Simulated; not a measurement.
# C2H5LiO: results and run times by method

C2H5LiO (SMILES [Li][O]CC) has 9 atoms, and is taken here as neutral and with spin multiplicity 3, which need not be its ground state. A run at the PBE0/def2-TZVPD level (176 basis functions) took 33 s, on 1 thread of an Arm Neoverse V2. Every run below took under a minute.

Neighbour distances: C–O 1.37 Å, C–C 1.53 Å, Li–O 1.59 Å, C–H 1.10 to 1.12 Å. Single point, computed with an electronic-structure code. Settings: def2-TZVPD (176 functions); unrestricted. PBE0 took 33 s on 1 thread of an Arm Neoverse V2. Result: energy −161.71470 hartree.

Another geometry was used too. Neighbour distances: C–O 1.38 Å, C–C 1.53 Å, Li–O 1.54 Å, C–H 1.09 to 1.10 Å. Single point, computed with an electronic-structure code. Settings: def2-SVP (76 functions); unrestricted; no search from other starts. r²SCAN-D4 took 7.2 s on 1 thread of an Arm Neoverse V2. Result: energy −161.63085 hartree.

The PBE0/def2-TZVPD run was launched with `dft run input.yaml --threads 1 --pin off --max-ram 2610MiB --events-out events.jsonl --progress --plain --runs-dir runs`.

Each time is the wall time of a single run on a host shared with other jobs, which makes it rough. The program was a development build of December 2026, and later builds may differ in speed. Unless noted, its times include a search for a lower state from other starts. The results hold for the settings shown, and need not be converged.
